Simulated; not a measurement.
# What HF and r²SCAN cost for BSiH3F

BSiH3F (SMILES F[BH2-][SiH]) has 6 atoms, and is taken here with a charge of −1 and with spin multiplicity 1. A run at the r²SCAN-D4/def2-SVPD level (91 basis functions) needed 1.5 s, on 1 thread of an Arm Neoverse V2. Every run below took under ten seconds.

Neighbour distances: B–Si 1.98 Å, B–F 1.47 Å, Si–H 1.53 Å, B–H 1.24 Å. Single points, run with an electronic-structure code. Each one ran with 1 thread of an Arm Neoverse V2.
- r²SCAN-D4 (def2-SVPD, 91 functions; no search from other starts): 1.5 s; energy −415.71935 hartree
- HF (STO-3G, 22 functions): 0.08 s; energy −409.55670 hartree

No cost ratio is given, since the runs differ in settings.

The r²SCAN-D4/def2-SVPD run was launched with `dft run input.yaml --threads 1 --pin off --max-ram 2610MiB --events-out events.jsonl --progress --plain --runs-dir runs`.

Each time is the wall time of a single run on a shared host, where other jobs can slow it. The times of the program are those of a development build of December 2026. Unless noted, its times include a search for a lower state from other starts. Results belong to these settings; their convergence is not shown here.
